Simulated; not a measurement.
# Timings for CHGeNaSi: HF and r²SCAN

CHGeNaSi (SMILES [NaH][Si][C][Ge]) has 5 atoms, and is taken here as neutral and with spin multiplicity 3, which need not be its ground state. A run at the r²SCAN-D4/def2-SVP level (84 basis functions) finished in 6.6 s, on 2 threads of an Intel Xeon at 2.5 GHz (Skylake/Cascade Lake). Every run below took under ten seconds.

Neighbour distances: Ge–C 1.88 Å, Na–Si 2.82 Å, Si–C 1.79 Å, Na–H 2.36 Å. Single points, run with an electronic-structure code. Settings: unrestricted. Each run used 2 threads of an Intel Xeon at 2.5 GHz (Skylake/Cascade Lake).
- r²SCAN-D4 (def2-SVP, 84 functions; no search from other starts): 6.6 s; energy −2566.80302 hartree
- HF (STO-3G, 42 functions): 7.2 s; energy −2534.87833 hartree

No cost ratio is given, since the runs differ in settings. ⟨S²⟩ of the unrestricted determinant reaches 2.71, against 2.00 for a pure spin state.

The r²SCAN-D4/def2-SVP run was launched with `dft run input.yaml --threads 2 --pin off --max-ram 4350MiB --events-out events.jsonl --progress --plain --runs-dir runs`.

Each time is the wall time of a single run on a host shared with other jobs, which makes it rough. The times of the program are those of a development build of December 2026. Unless noted, its times include a search for a lower state from other starts. The results hold for the settings shown, and need not be converged.
